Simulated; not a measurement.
# What r²SCAN and CCSD(T) cost for GaBNH2

GaBNH2 (SMILES B=[N][GaH+]) has 5 atoms, and is taken here with a charge of +1 and with spin multiplicity 1. A run at the CCSD(T)/def2-TZVPP level (138 basis functions) finished in 19 s, on 1 thread of an Intel Xeon at 2.5 GHz (Skylake/Cascade Lake). Every run below took under a minute.

Neighbour distances: Ga–N 1.73 Å, B–N 1.28 Å, Ga–H 1.52 Å, B–H 1.19 Å. Single points, computed with an electronic-structure code. Each run used 1 thread of an Intel Xeon at 2.5 GHz (Skylake/Cascade Lake).

| Method | Basis | Energy (hartree) | Correlation energy (hartree) | HOMO–LUMO gap (eV) | Wall time | Notes |
| --- | --- | --- | --- | --- | --- | --- |
| PBE0 | def2-TZVPD (146 functions) | −2005.06412 | – | 7.32 | 8.4 s | also forces |
| CCSD(T) | def2-TZVPP (138 functions) | −2003.85809 | −0.50840 | – | 19 s | 11 frozen orbitals |

No ratio is drawn from the two times, since the runs differ in settings.

Another geometry was used too. Neighbour distances: Ga–N 1.79 Å, B–N 1.27 Å, Ga–H 1.54 Å, B–H 1.14 Å. Single point, run with an electronic-structure code. Settings: def2-SVP (70 functions); no search from other starts. r²SCAN-D4 took 2.6 s on 1 thread of an Intel Xeon at 2.5 GHz (Skylake/Cascade Lake). Result: energy −2005.01948 hartree, HOMO–LUMO gap 5.50 eV.

The CCSD(T)/def2-TZVPP run was launched with `dft run input.yaml --threads 1 --pin off --max-ram 2610MiB --events-out events.jsonl --progress --plain --runs-dir runs`.

Times are wall-clock times, each measured once on a host shared with other jobs, which makes it rough. The times of the program are those of a development build of December 2026. Unless noted, its times include a search for a lower state from other starts. The results hold for the settings shown, and need not be converged.
